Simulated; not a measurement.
# C2H10BNSi2: results and run times by method

C2H10BNSi2 (SMILES B[SiH2]N([SiH3])C=C) has 16 atoms, and is taken here as neutral and with spin multiplicity 1. A run at the r²SCAN-D4/def2-SVP level (142 basis functions) needed 3.9 s, on 2 threads of an Arm Neoverse V2.

Neighbour distances include: Si–N 1.74 to 1.79 Å, B–Si 1.95 Å, C–N 1.37 Å, C–C 1.33 Å. Single points, run with an electronic-structure code. Each run used 2 threads of an Arm Neoverse V2.
- r²SCAN-D4 (def2-SVP, 142 functions; no search from other starts): 3.9 s; energy −740.31439 hartree, HOMO–LUMO gap 3.18 eV
- HF (STO-3G, 48 functions): 0.28 s; energy −729.91020 hartree

No cost ratio is given, since the runs differ in settings.

The r²SCAN-D4/def2-SVP run was launched with `dft run input.yaml --threads 2 --pin off --max-ram 5220MiB --events-out events.jsonl --progress --plain --runs-dir runs`.

Each time is the wall time of a single run on a host shared with other jobs, which makes it rough. The times of the program are those of a development build of December 2026. Unless noted, its times include a search for a lower state from other starts. Results belong to these settings; their convergence is not shown here.
